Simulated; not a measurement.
# Timings for C2H5BSi: PBE, CCSD(T) and more

C2H5BSi has 9 atoms, and is taken here as neutral and with spin multiplicity 1. A run at the CCSD(T)/def2-TZVPP level (205 basis functions) took 53 s, on 2 threads of an Arm Neoverse V1. Every run below took under a minute.

Neighbour distances include: Si–C 1.71 Å, B–Si 1.94 Å, B–C 1.38 Å, Si–H 1.48 Å. Single points, run with an electronic-structure code. Settings: def2-TZVPP (205 functions). Each one ran with 2 threads of an Arm Neoverse V1.

| Method | Energy (hartree) | Correlation energy (hartree) | HOMO–LUMO gap (eV) | Wall time | Notes |
| --- | --- | --- | --- | --- | --- |
| PBE-D4 | −393.19938 | – | – | 2.2 s |  |
| r²SCAN-D4 | −393.40073 | – | – | 4.4 s |  |
| B3LYP-D4 | −393.53793 | – | – | 2.8 s |  |
| PBE0-D4 | −393.23723 | – | 4.03 | 3.0 s |  |
| ωB97M-V | −393.41307 | – | – | 9.0 s |  |
| CCSD(T) | −392.79849 | −0.60901 | – | 53 s | 8 frozen orbitals |

On like hardware and at like settings, r²SCAN-D4 took about 2.0 times as long as PBE-D4, ωB97M-V about 4.1 times and CCSD(T) about 24 times.

The CCSD(T) run was launched with `dft run in.yaml --threads 2 --pin off --events-out ev --progress --plain --max-ram 4352MiB`.

Each time is the wall time of a single run on a shared host, where other jobs can slow it. The times of the program are those of a development build of December 2026. Unless noted, its times include a search for a lower state from other starts. Results belong to these settings; their convergence is not shown here.
